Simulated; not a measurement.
# Timings for C2BrClF2: BLYP, CCSD(T) and more

C2BrClF2 (SMILES FC(Cl)=C(F)Br) has 6 atoms, and is taken here as neutral and with spin multiplicity 1. A run at the CCSD(T)/def2-TZVPP level (214 basis functions) needed 3.6 min, on 4 threads of an Arm Neoverse V1. Every run below took under five minutes.

Neighbour distances: C–Br 1.86 Å, C–Cl 1.69 Å, C–F 1.32 Å, C–C 1.33 Å. Single points, run with an electronic-structure code. Hardware for each run: 4 threads of an Arm Neoverse V1.

| Method | Basis | Energy (hartree) | Correlation energy (hartree) | HOMO–LUMO gap (eV) | Dipole (D) | Wall time | Notes |
| --- | --- | --- | --- | --- | --- | --- | --- |
| BLYP-D4 | def2-TZVPP (214 functions) | −3310.33829 | – | 4.36 | – | 2.1 s |  |
| revPBE-D4 | def2-TZVPP (214 functions) | −3309.96529 | – | 4.40 | – | 2.2 s |  |
| B97M-V | def2-TZVPP (214 functions) | −3309.68281 | – | 5.04 | – | 9.5 s |  |
| r²SCAN-D4 | def2-TZVPP (214 functions) | −3310.16895 | – | 4.83 | 0.06 | 6.0 s | also forces |
| HSE06-D4 | def2-TZVPP (214 functions) | −3309.59946 | – | 5.90 | – | 4.1 s |  |
| LC-ωPBE | def2-TZVPP (214 functions) | −3309.68606 | – | 11.77 | – | 2.6 s |  |
| PBE0-D4 | def2-TZVPP (214 functions) | −3309.61442 | – | 6.68 | – | 3.8 s |  |
| PBE-QIDH | def2-TZVPP (214 functions) | −3309.17333 | – | – | – | 6.5 s | 18 frozen orbitals |
| MP2 | def2-QZVPP (387 functions) | −3308.33720 | −1.67068 | – | – | 32 s | 18 frozen orbitals |
| RPA@PBE | def2-TZVPP (214 functions) | −3308.42556 | −1.91223 | – | – | 6.0 s | 18 frozen orbitals |
| CCSD(T) | def2-TZVPP (214 functions) | −3307.92926 | −1.33667 | – | – | 3.6 min | 18 frozen orbitals |

With matching settings and hardware, PBE-QIDH/def2-TZVPP took about 3.2 times as long as BLYP-D4/def2-TZVPP, RPA@PBE/def2-TZVPP about 2.9 times and CCSD(T)/def2-TZVPP about 100 times. No ratio to BLYP-D4/def2-TZVPP is drawn for r²SCAN-D4/def2-TZVPP or MP2/def2-QZVPP, since the runs differ in settings.

The CCSD(T)/def2-TZVPP run was launched with `dft run in.yaml --threads 4 --pin off --events-out ev --progress --plain --max-ram 10444MiB`.

Each time is the wall time of a single run on a shared host, where other jobs can slow it. The times of the program are those of a development build of December 2026. Unless noted, its times include a search for a lower state from other starts. The results hold for the settings shown, and need not be converged.
